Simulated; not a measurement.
# Timings for WO2Br2: PBE, PBE0 and more

WO2Br2 has 5 atoms, and is taken here as neutral and with spin multiplicity 3, which need not be its ground state. A run at the PBE0-D4/def2-TZVP level (198 basis functions) took 37 s, on 4 threads of an Arm Neoverse V1. Every run below took under a minute.

Neighbour distances: W–Br 2.43 Å, W–O 1.70 Å. Single points, run with an electronic-structure code. Settings: def2-TZVP (198 functions); unrestricted; no search from other starts; core potential. Each one ran with 4 threads of an Arm Neoverse V1.

| Method | Energy (hartree) | Wall time | Notes |
| --- | --- | --- | --- |
| PBE-D4 | −5365.16134 | 13 s | started from an earlier run |
| r²SCAN-D4 | −5365.96491 | 45 s | started from an earlier run |
| PBE0-D4 | −5365.24849 | 37 s |  |

No ratio to PBE-D4 is drawn for r²SCAN-D4 or PBE0-D4, because of different settings or a start from an earlier run.

The PBE0-D4 run was launched with `dft run in.yaml --threads 4 --pin off --events-out ev --progress --plain --max-ram 3916MiB`.

Each time is the wall time of a single run on a host shared with other jobs, which makes it rough. The times of the program are those of a development build of December 2026. The results hold for the settings shown, and need not be converged.
